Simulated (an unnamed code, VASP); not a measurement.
# Timings for FeC2: r²SCAN

The system is a crystal of composition FeC2. A relaxation of cell and atoms at the r²SCAN level (3 atoms, 18×18×12 k mesh) finished in 73 s in the unnamed code, on 1 thread of an Arm Neoverse V1.

Starting cell: 3 atoms, space group P4/mmm, edges of 2.409, 2.409 and 3.757 Å, angles of 90°, 7.27 Å³ per atom. Relaxation of cell and atoms, run with the unnamed code. Settings: plane waves to 500 eV with PAW; an 18×18×12 k mesh; no spin polarisation. r²SCAN took 73 s on 1 thread of an Arm Neoverse V1. Result: relaxed volume 7.27 Å³/atom, no gap.

Starting cell: 3 atoms, space group P4/mmm, edges of 2.321, 2.321 and 4.428 Å, angles of 90°, 7.95 Å³ per atom. Relaxation of cell and atoms, run with VASP 6.6.1. Settings: plane waves to 600 eV with PAW (C, Fe); an 8×8×4 k mesh; no spin polarisation; PBEsol. Result: relaxed volume 7.18 Å³/atom, no gap.

The r²SCAN run was launched with `dft run input.yaml --threads 1 --pin off --max-ram 2560MiB --backend cpu --events-out ev --progress --plain --runs-dir out`.

Times are wall-clock times, each measured once on a host shared with other jobs, which makes it rough. The unnamed code was a development build of December 2026, and later builds may differ in speed. The results hold for the settings shown, and need not be converged.
